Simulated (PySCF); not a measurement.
# CaP2H2 at 2 levels of theory: results, times and hardware

CaP2H2 has 5 atoms, and is taken here with a charge of +2 and with spin multiplicity 1. An NMR calculation at the PBE0/pcSseg-1 level (96 basis functions) finished in 2.8 s in PySCF, on 1 thread of an Arm Neoverse V1. Every run below took under ten seconds.

Neighbour distances: Ca–P 2.80 Å, P–P 2.04 Å, P–H 1.42 to 1.43 Å. NMR calculation, run with PySCF 2.14.0 (with in-house routines). Settings: pcSseg-1 (96 functions); density fitting. PBE0 took 2.8 s on 1 thread of an Arm Neoverse V1. Result: mean H shielding 19.46 ppm, HOMO–LUMO gap 4.46 eV.

The geometry is the same as above. Single point with fields on a grid, run with PySCF 2.14.0 (with in-house routines). Settings: def2-TZVP (122 functions); density fitting. ωB97X-D3(BJ) took 4.2 s on 1 thread of an Arm Neoverse V1. Result: energy −1360.92180 hartree, HOMO–LUMO gap 8.69 eV.

Times are wall-clock times, each measured once on a host shared with other jobs, which makes it rough. Results belong to these settings; their convergence is not shown here.
